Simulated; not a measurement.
# The cost of calculations on C2H9GaSi

C2H9GaSi has 13 atoms, and is taken here as neutral and with spin multiplicity 1. A run at the CCSD(T)/def2-TZVPP level (278 basis functions) took 4.7 min, on 4 threads of an Arm Neoverse V1. Every run below took under five minutes.

Neighbour distances: Ga–C 2.05 Å, Si–C 1.87 Å, Si–H 1.49 Å, C–H 1.09 to 1.10 Å. No bond of normal length joins CH6Si and CH3Ga, which come within 2.70 Å. Single points, run with an electronic-structure code. Hardware for each run: 4 threads of an Arm Neoverse V1.

| Method | Basis | Energy (hartree) | Correlation energy (hartree) | HOMO–LUMO gap (eV) | Dipole (D) | Wall time | Notes |
| --- | --- | --- | --- | --- | --- | --- | --- |
| PBE-D4 | def2-TZVPP (278 functions) | −2295.43086 | – | 2.62 | 1.69 | 3.5 s | also forces |
| r²SCAN-D4 | def2-TZVPP (278 functions) | −2295.89724 | – | 3.00 | 1.80 | 7.0 s | also forces |
| PBE0-D4 | def2-TZVPP (278 functions) | −2295.51616 | – | 4.31 | – | 4.4 s |  |
| ωB97M-V | def2-TZVPP (278 functions) | −2295.80097 | – | 8.10 | 1.60 | 17 s | also forces |
| ωB97X-V | def2-TZVPP (278 functions) | −2295.74216 | – | 8.34 | – | 12 s |  |
| B2PLYP | def2-TZVPP (278 functions) | −2295.42014 | – | – | – | 8.0 s | 16 frozen orbitals |
| MP2 | def2-QZVPP (543 functions) | −2294.22299 | −0.99352 | – | – | 37 s | 16 frozen orbitals |
| CCSD(T) | def2-TZVPP (278 functions) | −2293.97172 | −0.79547 | – | – | 4.7 min | 16 frozen orbitals |

On like hardware and at like settings, r²SCAN-D4/def2-TZVPP took about 2.0 times as long as PBE-D4/def2-TZVPP, and ωB97M-V/def2-TZVPP about 4.9 times. No ratio to PBE-D4/def2-TZVPP is drawn for the other higher levels, since the runs differ in settings.

The CCSD(T)/def2-TZVPP run was launched with `dft run in.yaml --threads 4 --pin off --events-out ev --progress --plain --max-ram 10444MiB`.

Each time is the wall time of a single run on a shared host, where other jobs can slow it. The times of the program are those of a development build of December 2026. Unless noted, its times include a search for a lower state from other starts. The results hold for the settings shown, and need not be converged.
